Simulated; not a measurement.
# Timings for InGeSiH4: HF and r²SCAN

InGeSiH4 (SMILES [SiH2+][GeH2][In]) has 7 atoms, and is taken here with a charge of +1 and with spin multiplicity 1. A run at the r²SCAN-D4/def2-SVP level (96 basis functions) took 1.1 s, on 2 threads of an Intel Xeon Platinum 8488C (Sapphire Rapids). Every run below took under ten seconds.

Neighbour distances: In–Ge 2.95 Å, Ge–Si 2.42 Å, Ge–H 1.68 Å, Si–H 1.48 Å. Single points, computed with an electronic-structure code. Hardware for each run: 2 threads of an Intel Xeon Platinum 8488C (Sapphire Rapids).
- r²SCAN-D4 (def2-SVP, 96 functions; no search from other starts; core potential): 1.1 s; energy −2558.42786 hartree, HOMO–LUMO gap 2.58 eV
- HF (STO-3G, 58 functions): 0.54 s; energy −8022.30361 hartree

No cost ratio is given, since the runs differ in settings.

The r²SCAN-D4/def2-SVP run was launched with `dft run input.yaml --threads 2 --pin off --max-ram 4350MiB --events-out events.jsonl --progress --plain --runs-dir runs`.

Each time is the wall time of a single run on a shared host, where other jobs can slow it. The times of the program are those of a development build of December 2026. Unless noted, its times include a search for a lower state from other starts. Results belong to these settings; their convergence is not shown here.
